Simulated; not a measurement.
# LiSi7O16: results and run times by method

The system is a supercell of composition LiSi7O16 with a charge of −1 per cell. A run at the HSE06 level (24 atoms, 1×1×1 shifted k mesh) needed 22 s, on 8 threads of an Intel Xeon 6975P-C (Granite Rapids), building on an earlier run. Every run below took under a minute.

Cell: 24 atoms, edges of 8.726, 8.726 and 7.186 Å, angles of 65.7°, 65.7° and 48.6°, 15.27 Å³ per atom. Single points with forces, computed with an electronic-structure code. Settings: a 1×1×1 shifted k mesh; no spin polarisation. Each run used 8 threads of an Intel Xeon 6975P-C (Granite Rapids).

| Method | Basis | Gap (eV) | Largest force (eV/Å) | Wall time | Notes |
| --- | --- | --- | --- | --- | --- |
| LDA | PAW (an earlier set), 420 eV | 0.04 | 0.482 | 2.1 s |  |
| PBE | PAW (an earlier set), 550 eV | 0.04 | 0.015 | 2.7 s |  |
| r²SCAN | PAW (an earlier set), 500 eV | 0.06 | 0.459 | 3.1 s |  |
| HSE06 | PAW (an earlier set), 420 eV | 0.60 | 0.467 | 22 s | started from an earlier run; also populations and analysis of states |

No ratio to PBE is drawn for r²SCAN or HSE06, since the runs differ in settings. From LDA to HSE06 the gap goes from 0.04 to 0.60 eV. At one k point in this cell, the results of HSE06 may be off.

The HSE06 run was launched with `dft run input.yaml --threads 8 --pin off --max-ram 18841MiB --backend cpu --events-out ev --progress --plain --runs-dir out`.

Each time is the wall time of a single run on a host shared with other jobs, which makes it rough. The times of the program are those of a development build of December 2026. Gaps lie between the cell's highest filled and lowest empty level on the k mesh. The 1×1×1 mesh is coarse, and a denser one would cost more. Results belong to these settings; their convergence is not shown here.
